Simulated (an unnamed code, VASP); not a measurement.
# How long does r²SCAN take for Mo12?

The system is an interface cell of composition Mo12. A relaxation of the atoms and part of the cell at the r²SCAN level (12 atoms, 12×12×5 k mesh) took 6.2 min in the unnamed code, on 4 threads of an Intel Xeon 6975P-C (Granite Rapids).

Starting cell: 12 atoms, edges of 3.151, 5.225 and 12.439 Å, angles of 90°, 90° and 107.5°. Relaxation of the atoms and part of the cell, run with the unnamed code. Further output: fields on a grid. Settings: plane waves to 500 eV with PAW (an earlier set); a 12×12×5 k mesh; no spin polarisation. r²SCAN took 6.2 min on 4 threads of an Intel Xeon 6975P-C (Granite Rapids). Result: no gap.

Another structure of this composition: 12 atoms, edges of 2.737, 4.470 and 15.662 Å, angles of 90°. Single point with forces and stress, run with VASP 6.6.1. Settings: plane waves to 520 eV with PAW (Mo_sv); a 12×8×3 k mesh; no spin polarisation; PBE with 4 MPI ranks on an Intel Xeon Platinum 8259CL (Cascade Lake). Result: no gap, largest force 0.017 eV/Å.

The r²SCAN run was launched with `dft run input.yaml --threads 4 --pin off --max-ram 10240MiB --backend cpu --events-out ev --progress --plain --runs-dir out`.

Each time is the wall time of a single run on a host shared with other jobs, which makes it rough. The unnamed code was a development build of December 2026, and later builds may differ in speed. Results belong to these settings; their convergence is not shown here.
